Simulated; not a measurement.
# Timings for Mo5Si2: PBE, MP2 and more

Mo5Si2 has 7 atoms, and is taken here with a charge of −1 and with spin multiplicity 2. A run at the MP2/def2-TZVPD level (286 basis functions) took 51 s, on 4 threads of an Arm Neoverse V2, building on an earlier run. Every run below took under five minutes.

Neighbour distances: Mo–Mo 2.17 to 3.79 Å, Mo–Si 2.42 to 2.64 Å. Single points, run with an electronic-structure code. Settings: def2-TZVPD (286 functions); unrestricted; no search from other starts; core potential; started from an earlier run. Each one ran with 4 threads of an Arm Neoverse V2.
- PBE-D4 (also forces): 34 s; energy −920.06169 hartree
- r²SCAN-D4: 3.5 min; energy −920.24261 hartree
- PBE0-D4: 1.7 min; energy −919.77545 hartree
- MP2 (10 frozen orbitals): 51 s; energy −917.61761 hartree, correlation energy −2.33939 hartree

No ratio to PBE-D4 is drawn for r²SCAN-D4, PBE0-D4 or MP2, since the runs differ in settings. The highest filled level lies above zero in at least one run, where the extra charge is then held only by the finite basis. ⟨S²⟩ of the unrestricted determinant reaches 9.59, against 0.75 for a pure spin state.

The MP2 run was launched with `dft run in.yaml --threads 4 --pin off --events-out ev --progress --plain --max-ram 4787MiB`.

Each time is the wall time of a single run on a shared host, where other jobs can slow it. The times of the program are those of a development build of December 2026. The results hold for the settings shown, and need not be converged.
